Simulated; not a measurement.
# How long does MP2 take for Ga3Sb2?

Ga3Sb2 has 5 atoms, and is taken here with a charge of +1 and with spin multiplicity 5, which need not be its ground state. A run at the MP2/def2-TZVP level (244 basis functions) needed 29 s, on 4 threads of an Arm Neoverse V1, building on an earlier run.

Neighbour distances: Sb–Sb 2.98 Å, Ga–Sb 2.84 to 2.85 Å, Ga–Ga 2.67 Å. Single points, computed with an electronic-structure code. Settings: def2-TZVP (244 functions); unrestricted; no search from other starts; core potential; started from an earlier run. Hardware for each run: 4 threads of an Arm Neoverse V1.

| Method | Energy (hartree) | Correlation energy (hartree) | Wall time | Notes |
| --- | --- | --- | --- | --- |
| LDA | −6245.10876 | – | 5.5 s |  |
| PBE-D4 | −6254.04095 | – | 9.5 s |  |
| r²SCAN-D4 | −6255.04939 | – | 26 s |  |
| HF | −6248.10939 | – | 24 s |  |
| PBE0-D4 | −6254.16235 | – | 23 s |  |
| MP2 | −6249.38569 | −1.27630 | 29 s | 35 frozen orbitals |

No ratio to PBE-D4 is drawn for r²SCAN-D4, PBE0-D4 or MP2, because of a start from an earlier run.

The MP2 run was launched with `dft run in.yaml --threads 4 --pin off --events-out ev --progress --plain --max-ram 4787MiB`.

Each time is the wall time of a single run on a host shared with other jobs, which makes it rough. The times of the program are those of a development build of December 2026. Results belong to these settings; their convergence is not shown here.
